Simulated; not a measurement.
# How long does PBE0 take for CHF2OSi?

CHF2OSi (SMILES O=[C+][SiH](F)F) has 6 atoms, and is taken here with a charge of +1 and with spin multiplicity 3, which need not be its ground state. A run at the PBE0/def2-TZVPD level (209 basis functions) took 69 s, on 1 thread of an Arm Neoverse V1. Every run below took under five minutes.

Neighbour distances: Si–F 1.58 Å, Si–C 2.05 Å, C–O 1.11 Å, Si–H 1.46 Å. Single point, run with an electronic-structure code. Settings: def2-TZVPD (209 functions); unrestricted. PBE0 took 69 s on 1 thread of an Arm Neoverse V1. Result: energy −602.35451 hartree.

Another geometry was used too. Neighbour distances: Si–F 1.56 Å, Si–C 2.05 Å, C–O 1.10 Å, Si–H 1.43 Å. Single point, computed with an electronic-structure code. Settings: def2-SVP (79 functions); unrestricted; no search from other starts. r²SCAN-D4 took 9.6 s on 1 thread of an Arm Neoverse V1. Result: energy −602.12302 hartree.

The PBE0/def2-TZVPD run was launched with `dft run input.yaml --threads 1 --pin off --max-ram 2610MiB --events-out events.jsonl --progress --plain --runs-dir runs`.

Times are wall-clock times, each measured once on a shared host, where other jobs can slow it. The times of the program are those of a development build of December 2026. Unless noted, its times include a search for a lower state from other starts. The results hold for the settings shown, and need not be converged.
